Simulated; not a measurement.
ZrBr2 at 2 levels of theory: results, times and hardware

The system is a crystal of composition ZrBr2. A run at the r²SCAN level (3 atoms, 14×14×14 k mesh) needed 37 s, on 1 thread of an Intel Xeon Platinum 8488C (Sapphire Rapids).

Starting cell: 6 atoms, space group I4/mmm, edges of 6.770 Å, angles of 126.7°, 126.7° and 78.7°, 32.17 Å³ per atom. Relaxation of cell and atoms, computed with an electronic-structure code. Settings: plane waves to 420 eV with PAW; a 3×3×3 k mesh; no spin polarisation. PBE took 33 s on 1 thread of an Intel Xeon Platinum 8488C (Sapphire Rapids). Result: relaxed volume 26.03 Å³/atom, no gap.

Another cell: 3 atoms, space group I4/mmm, edges of 7.842 Å, angles of 155.3°, 155.3° and 35.2°, 28.04 Å³ per atom. Single point with forces and stress, computed with an electronic-structure code. Settings: plane waves to 500 eV with PAW; a 14×14×14 k mesh; no spin polarisation. r²SCAN took 37 s on 1 thread of an Intel Xeon Platinum 8488C (Sapphire Rapids). Result: no gap, pressure −0.2 GPa, largest force 0.079 eV/Å.

The r²SCAN run was launched with:
    dft run input.yaml --threads 1 --pin off --max-ram 2560MiB --backend cpu --events-out ev --progress --plain --runs-dir out

Each time is the wall time of a single run on a host shared with other jobs, which makes it rough. The times of the program are those of a development build of December 2026. The 3×3×3 mesh is coarse, and a denser one would cost more. The results hold for the settings shown, and need not be converged.
